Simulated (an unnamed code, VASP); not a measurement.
# What r²SCAN cost for LiPb2N3

The system is a crystal of composition LiPb2N3. A relaxation of cell and atoms at the r²SCAN+rVV10 level (6 atoms, 6×6×8 k mesh) finished in 42 min in VASP, with 1 MPI rank on an AMD EPYC (Zen 5).

Starting cell: 6 atoms, space group P6/mmm, edges of 6.011, 6.011 and 3.154 Å, angles of 90°, 90° and 120°, 16.45 Å³ per atom. Relaxation of cell and atoms, run with VASP 6.6.1. Settings: plane waves to 830 eV with PAW (Li_sv, N, Pb_d); a 6×6×8 k mesh; no spin polarisation. r²SCAN+rVV10 took 42 min with 1 MPI rank on an AMD EPYC (Zen 5). Result: relaxed volume 16.45 Å³/atom, no gap.

The time of r²SCAN+rVV10 includes a first relaxation with PBE, which took 7.6 min.

Starting cell: 6 atoms, space group P6/mmm, edges of 6.029, 6.029 and 3.327 Å, angles of 90°, 90° and 120°, 17.46 Å³ per atom. Relaxation of cell and atoms, run with the unnamed code. Settings: plane waves to 420 eV with PAW; a 6×6×6 k mesh; no spin polarisation; PBEsol. Result: relaxed volume 16.45 Å³/atom, no gap.

Each step of the r²SCAN+rVV10 run was launched with `mpirun -np 1 vasp_std > vasp.out`.

Times are wall-clock times, each measured once on a shared host, where other jobs can slow it. The results hold for the settings shown, and need not be converged.
